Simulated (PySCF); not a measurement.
# Timings for C6H10OS: BLYP and PBE0

C6H10OS (SMILES COCSC12CC1C2) has 18 atoms, and is taken here as neutral and with spin multiplicity 1. A TDDFT calculation at the PBE0/def2-SVPD level (250 basis functions) took 70 s in PySCF, on 1 thread of an Intel Xeon Platinum 8259CL (Cascade Lake). Every run below took under five minutes.

Neighbour distances: C–S 1.75 to 1.85 Å, C–O 1.38 to 1.41 Å, C–C 1.49 to 1.50 Å, C–H 1.07 to 1.10 Å. TDDFT calculations with polarisability, run with PySCF 2.14.0 (with in-house routines). Settings: density fitting. Hardware for each run: 1 thread of an Intel Xeon Platinum 8259CL (Cascade Lake).

| Method | Basis | Lowest singlet excitation (eV) | HOMO–LUMO gap (eV) | Wall time | Notes |
| --- | --- | --- | --- | --- | --- |
| BLYP | pcSseg-1 (193 functions) | 5.52 | 5.34 | 49 s | 1 singlet and 5 triplets; Tamm–Dancoff; continuum solvent, water |
| PBE0 | def2-SVPD (250 functions) | 5.60 | 7.03 | 70 s | 6 singlets and 2 triplets |

No cost ratio is given, since the runs differ in settings.

Times are wall-clock times, each measured once on a host shared with other jobs, which makes it rough. Results belong to these settings; their convergence is not shown here.
